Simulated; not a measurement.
# How long does CCSD(T) take for C5H9BS2?

C5H9BS2 (SMILES C=C(C)B1SCCS1) has 17 atoms, and is taken here as neutral and with spin multiplicity 1. A run at the CCSD(T)/def2-SVP level (165 basis functions) finished in 50 s, on 4 threads of an Arm Neoverse V1. Every run below took under a minute.

Neighbour distances include: C–S 1.85 Å, B–S 1.81 to 1.82 Å, C–C 1.35 to 1.52 Å, B–C 1.56 Å. Single points, run with an electronic-structure code. Hardware for each run: 4 threads of an Arm Neoverse V1.

| Method | Basis | Energy (hartree) | Correlation energy (hartree) | HOMO–LUMO gap (eV) | Dipole (D) | Wall time | Notes |
| --- | --- | --- | --- | --- | --- | --- | --- |
| PBE0 | def2-SVPD (246 functions) | −1016.30352 | – | 5.47 | 1.37 | 8.7 s | also forces |
| MP2 | def2-TZVPP (396 functions) | −1015.75906 | −1.28098 | – | – | 16 s | 16 frozen orbitals |
| CCSD(T) | def2-SVP (165 functions) | −1015.11853 | −1.15301 | – | – | 50 s | 16 frozen orbitals |

No ratio to PBE0/def2-SVPD is drawn for MP2/def2-TZVPP or CCSD(T)/def2-SVP, since the runs differ in settings.

Another geometry was used too. Neighbour distances include: C–S 1.84 Å, B–S 1.80 Å, C–C 1.34 to 1.51 Å, B–C 1.55 Å. Single point, run with an electronic-structure code. Settings: def2-SVP (165 functions); no search from other starts. r²SCAN-D4 took 2.5 s on 4 threads of an Arm Neoverse V1. Result: energy −1016.64237 hartree.

The CCSD(T)/def2-SVP run was launched with `dft run input.yaml --threads 4 --pin off --max-ram 7830MiB --events-out events.jsonl --progress --plain --runs-dir runs`.

Times are wall-clock times, each measured once on a shared host, where other jobs can slow it. The times of the program are those of a development build of December 2026. Unless noted, its times include a search for a lower state from other starts. The results hold for the settings shown, and need not be converged.
